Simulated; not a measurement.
# Timings for Li2CuO2: PBE and HSE06

The system is a crystal of composition Li2CuO2. A run at the HSE06 level (5 atoms, 3×4×4 k mesh) needed 20 s, on 4 threads of an Intel Xeon 6975P-C (Granite Rapids). Every run below took under a minute.

Cell: 5 atoms, space group Immm, edges of 5.231 Å, angles of 148.3°, 139.1° and 52.7°, 9.80 Å³ per atom. Single points with forces and stress, computed with an electronic-structure code. Settings: plane waves to 420 eV with PAW; spin-polarised.
- PBE+U (6×6×6 mesh; U = 4 eV on Cu; also populations): 4.6 s on 4 threads of an Arm Neoverse V1; gap 0.74 eV, pressure 3.7 GPa, largest force 0.402 eV/Å, net moment 1.00 μB
- HSE06 (3×4×4 mesh; also fields on a grid): 20 s on 4 threads of an Intel Xeon 6975P-C (Granite Rapids); gap 3.09 eV, pressure −0.9 GPa, largest force 0.059 eV/Å, net moment 1.00 μB

No cost ratio is given, since the runs differ in hardware and settings.

The HSE06 run was launched with `dft run input.yaml --threads 4 --pin off --max-ram 10240MiB --backend cpu --events-out ev --progress --plain --runs-dir out`.

Each time is the wall time of a single run on a host shared with other jobs, which makes it rough. The times of the program are those of a development build of December 2026. With spin, its times can include a search for a lower state. Gaps are read on the k mesh, which can miss the band edges. The results hold for the settings shown, and need not be converged.
